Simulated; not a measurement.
# The cost of calculations on GeHClF4

GeHClF4 has 7 atoms, and is taken here as neutral and with spin multiplicity 1. A geometry optimisation at the CAM-B3LYP/def2-SVP level (111 basis functions) took 53 s, on 4 threads of an Arm Neoverse V1.

Neighbour distances at the start: Ge–Cl 2.18 Å, Ge–F 1.69 to 1.70 Å, F–H 0.92 Å. No bond of normal length joins GeClF3 and HF, which come within 2.49 Å. Geometry optimisation, computed with an electronic-structure code. Settings: def2-SVP (111 functions). CAM-B3LYP took 53 s on 4 threads of an Arm Neoverse V1. Result: energy −2936.64195 hartree, dipole 3.07 D.

Neighbour distances at the start: Ge–Cl 2.19 Å, Ge–F 1.70 to 1.71 Å, F–H 0.93 Å. No bond of normal length joins GeClF3 and HF, which come within 2.57 Å. Geometry optimisation, computed with an electronic-structure code. Settings: def2-SVP (111 functions). r²SCAN took 18 s on 4 threads of an Arm Neoverse V1. Result: energy −2936.40381 hartree, dipole 2.99 D.

The CAM-B3LYP run was launched with `dft run input.yaml --threads 4 --pin off --max-ram 5120MiB --backend cpu --events-out ev --progress --plain --runs-dir out`.

Each time is the wall time of a single run on a host shared with other jobs, which makes it rough. The times of the program are those of a development build of December 2026. Unless noted, its times include a search for a lower state from other starts. Results belong to these settings; their convergence is not shown here.
